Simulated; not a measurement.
How long does CCSD(T) take for C4H3F7?

C4H3F7 has 14 atoms, and is taken here with a charge of +1 and with spin multiplicity 2. A run at the CCSD(T)/def2-TZVPP level (383 basis functions) finished in 9.3 min, on one NVIDIA H100 GPU and 4 threads of an AMD EPYC 7R13 (Zen 3).

Neighbour distances: C–F 1.34 to 1.37 Å, C–C 1.52 to 1.54 Å, C–H 1.09 Å. Single points, computed with an electronic-structure code. Settings: unrestricted. Hardware for each run: one NVIDIA H100 GPU and 4 threads of an AMD EPYC 7R13 (Zen 3).

Method     Basis                       Energy (hartree)  Correlation energy (hartree)  Wall time  Notes
PBE-D4     def2-TZVPP (383 functions)  −852.24884        –                             18 s
r²SCAN-D4  def2-TZVPP (383 functions)  −852.70873        –                             11 s
B3LYP-D4   def2-TZVPP (383 functions)  −853.06244        –                             24 s
PBE0-D4    def2-TZVPP (383 functions)  −852.21890        –                             11 s
ωB97M-V    def2-TZVPP (383 functions)  −852.82512        –                             29 s
B2PLYP     def2-TZVPP (383 functions)  −852.54051        –                             19 s       11 frozen orbitals
MP2        def2-QZVPP (717 functions)  −851.79656        −2.59817                      35 s       11 frozen orbitals
CCSD(T)    def2-TZVPP (383 functions)  −851.65439        −2.49248                      9.3 min    11 frozen orbitals

No ratio to PBE-D4/def2-TZVPP is drawn for the higher levels, because of different settings or searches for a lower state.

The CCSD(T)/def2-TZVPP run was launched with:
    dft run in.yaml --threads 4 --pin off --events-out ev --progress --plain --max-ram 66560MiB --backend cuda --devices 0, --max-vram 37GiB

Times are wall-clock times, each measured once on a shared host, where other jobs can slow it. Other jobs may have used the GPU too. The times of the program are those of a development build of December 2026. Unless noted, its times include a search for a lower state from other starts. The results hold for the settings shown, and need not be converged.
